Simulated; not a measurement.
# How long does HSE06 take for Ga62PO96?

The system is a supercell of composition Ga62PO96 with a charge of −1 per cell. A run at the HSE06 level (159 atoms, 1×1×1 k mesh) took 37 s, on one NVIDIA H100 GPU and 4 threads of an AMD EPYC 7R13 (Zen 3), building on an earlier run. Every run below took under a minute.

Cell: 159 atoms, edges of 12.456, 12.333 and 11.754 Å, angles of 90°, 103.7° and 90°, 11.03 Å³ per atom. Single points with forces, computed with an electronic-structure code. Settings: a 1×1×1 k mesh; no spin polarisation. Hardware for each run: one NVIDIA H100 GPU and 4 threads of an AMD EPYC 7R13 (Zen 3).

| Method | Basis | Gap (eV) | Largest force (eV/Å) | Wall time | Notes |
| --- | --- | --- | --- | --- | --- |
| PBE | PAW (an earlier set), 420 eV | 1.25 | 0.018 | 4.7 s | started from an earlier run |
| r²SCAN | PAW (an earlier set), 500 eV | 1.82 | 0.511 | 6.2 s |  |
| HSE06 | PAW (an earlier set), 420 eV | 2.94 | 0.671 | 37 s | started from an earlier run; also populations and analysis of states |

No ratio to PBE is drawn for r²SCAN or HSE06, since the runs differ in settings. The gap is 1.69 eV wider with HSE06 than with PBE.

Times are wall-clock times, each measured once on a host shared with other jobs, which makes it rough. Other jobs may have used the GPU too. The times of the program are those of a development build of December 2026. Gaps lie between the cell's highest filled and lowest empty level on the k mesh. The results hold for the settings shown, and need not be converged.
